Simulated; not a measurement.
# Timings for CH4Al2Si: HF and r²SCAN

CH4Al2Si has 8 atoms, and is taken here as neutral and with spin multiplicity 1. A run at the r²SCAN-D4/def2-SVP level (88 basis functions) needed 1.5 s, on 1 thread of an Intel Xeon 6975P-C (Granite Rapids).

Neighbour distances include: Al–Si 2.43 Å, Al–Al 2.74 Å, Al–C 2.01 Å, Al–H 1.60 Å. Single points, computed with an electronic-structure code. Each run used 1 thread of an Intel Xeon 6975P-C (Granite Rapids).

| Method | Basis | Energy (hartree) | HOMO–LUMO gap (eV) | Wall time | Notes |
| --- | --- | --- | --- | --- | --- |
| r²SCAN-D4 | def2-SVP (88 functions) | −814.39239 | 1.16 | 1.5 s | no search from other starts |
| HF | STO-3G (36 functions) | −803.21186 | – | 0.18 s |  |

No ratio is drawn from the two times, since the runs differ in settings.

The r²SCAN-D4/def2-SVP run was launched with `dft run input.yaml --threads 1 --pin off --max-ram 2610MiB --events-out events.jsonl --progress --plain --runs-dir runs`.

Each time is the wall time of a single run on a host shared with other jobs, which makes it rough. The program was a development build of December 2026, and later builds may differ in speed. Unless noted, its times include a search for a lower state from other starts. Results belong to these settings; their convergence is not shown here.
